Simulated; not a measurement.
# Timings for C8H10F6O: PBE and PBE0

C8H10F6O has 25 atoms, and is taken here with a charge of −1 and with spin multiplicity 2. A run at the PBE0-D4/def2-SVP level (260 basis functions) took 9.5 s, on 6 threads of an Intel Xeon 6975P-C (Granite Rapids). Every run below took under ten seconds.

Neighbour distances: C–F 1.35 to 1.39 Å, C–O 1.38 to 1.41 Å, C–C 1.51 to 1.53 Å, C–H 1.10 Å. Single points, run with an electronic-structure code. Settings: def2-SVP (260 functions); unrestricted; no search from other starts. Each one ran with 6 threads of an Intel Xeon 6975P-C (Granite Rapids).
- PBE-D4 (started from an earlier run): 4.4 s; energy −983.31325 hartree
- PBE0-D4: 9.5 s; energy −983.34282 hartree

No ratio is drawn from the two times, since the runs differ in settings. The highest filled level lies above zero in at least one run, where the extra charge is then held only by the finite basis.

The PBE0-D4 run was launched with `dft run in.yaml --threads 6 --pin off --events-out ev --progress --plain --max-ram 7833MiB`.

Each time is the wall time of a single run on a host shared with other jobs, which makes it rough. The times of the program are those of a development build of December 2026. Results belong to these settings; their convergence is not shown here.
